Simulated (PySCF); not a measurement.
# Timings for C4H8S2: X3LYP and PBE0

C4H8S2 (SMILES CC1SCCS1) has 14 atoms, and is taken here as neutral and with spin multiplicity 1. An NMR calculation at the PBE0/pcSseg-1 level (156 basis functions) finished in 17 s in PySCF, on 1 thread of an Arm Neoverse V2.

Neighbour distances: C–S 1.82 to 1.84 Å, C–C 1.51 to 1.52 Å, C–H 1.09 Å. NMR calculations, run with PySCF 2.14.0 (with in-house routines). Settings: density fitting. Hardware for each run: 1 thread of an Arm Neoverse V2.

| Method | Basis | Mean C shielding (ppm) | Mean H shielding (ppm) | HOMO–LUMO gap (eV) | Wall time | Notes |
| --- | --- | --- | --- | --- | --- | --- |
| PBE0 | pcSseg-1 (156 functions) | 142.5 | 29.07 | 6.67 | 17 s | also field gradients |
| X3LYP | IGLO-II (206 functions) | 138.5 | 29.51 | 6.28 | 21 s |  |

No ratio is drawn from the two times, since the runs differ in settings.

Each time is the wall time of a single run on a host shared with other jobs, which makes it rough. Results belong to these settings; their convergence is not shown here.
